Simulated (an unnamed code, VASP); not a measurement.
# How long does r²SCAN take for LiCdI3?

The system is a crystal of composition LiCdI3. A relaxation of cell and atoms at the r²SCAN+rVV10 level (10 atoms, 4×4×4 k mesh) took 91 s in the unnamed code, on 4 threads of an Arm Neoverse V1.

Starting cell: 10 atoms, space group R-3, edges of 7.968 Å, angles of 55.1°, 31.73 Å³ per atom. Relaxation of cell and atoms, computed with the unnamed code. Settings: plane waves to 500 eV with PAW; a 4×4×4 k mesh; no spin polarisation. r²SCAN+rVV10 took 91 s on 4 threads of an Arm Neoverse V1. Result: relaxed volume 32.40 Å³/atom, gap 2.99 eV.

The cell is the same as at the start above. Single point with forces and stress, run with VASP 6.6.1. Settings: plane waves to 750 eV with PAW (Cd, I, Li_sv); a 4×4×4 k mesh; no spin polarisation. PBEsol result: gap 2.38 eV, pressure 0.1 GPa, largest force 0.020 eV/Å.

A busy host probably lengthened the run of PBEsol.

The r²SCAN+rVV10 run was launched with `dft run input.yaml --threads 4 --pin off --max-ram 4608MiB --backend cpu --events-out ev --progress --plain --runs-dir out`.

Times are wall-clock times, each measured once on a shared host, where other jobs can slow it. The times of the unnamed code are those of a development build of December 2026. Gaps are read on the k mesh, which can miss the band edges. Results belong to these settings; their convergence is not shown here.
